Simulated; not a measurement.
# Timings for WO2: PBE and r²SCAN

The system is a crystal of composition WO2. A run at the r²SCAN level (3 atoms, 18×18×8 k mesh) took 26 s, on 1 thread of an Arm Neoverse V1. Every run below took under a minute.

Cell: 3 atoms, space group P-3m1, edges of 2.904, 2.904 and 5.760 Å, angles of 90°, 90° and 120°, 14.02 Å³ per atom. Single points with forces and stress, computed with an electronic-structure code. Settings: an 18×18×8 k mesh; no spin polarisation. Hardware for each run: 1 thread of an Arm Neoverse V1.

| Method | Basis | Gap (eV) | Pressure (GPa) | Largest force (eV/Å) | Wall time | Notes |
| --- | --- | --- | --- | --- | --- | --- |
| PBE+U | PAW, 420 eV | none | 1.1 | 0.050 | 18 s | U = 4 eV on W |
| r²SCAN | PAW, 500 eV | none | −4.8 | 0.481 | 26 s |  |

No cost ratio is given, since the runs differ in settings.

The r²SCAN run was launched with `dft run input.yaml --threads 1 --pin off --max-ram 2560MiB --backend cpu --events-out ev --progress --plain --runs-dir out`.

Each time is the wall time of a single run on a host shared with other jobs, which makes it rough. The times of the program are those of a development build of December 2026. The results hold for the settings shown, and need not be converged.
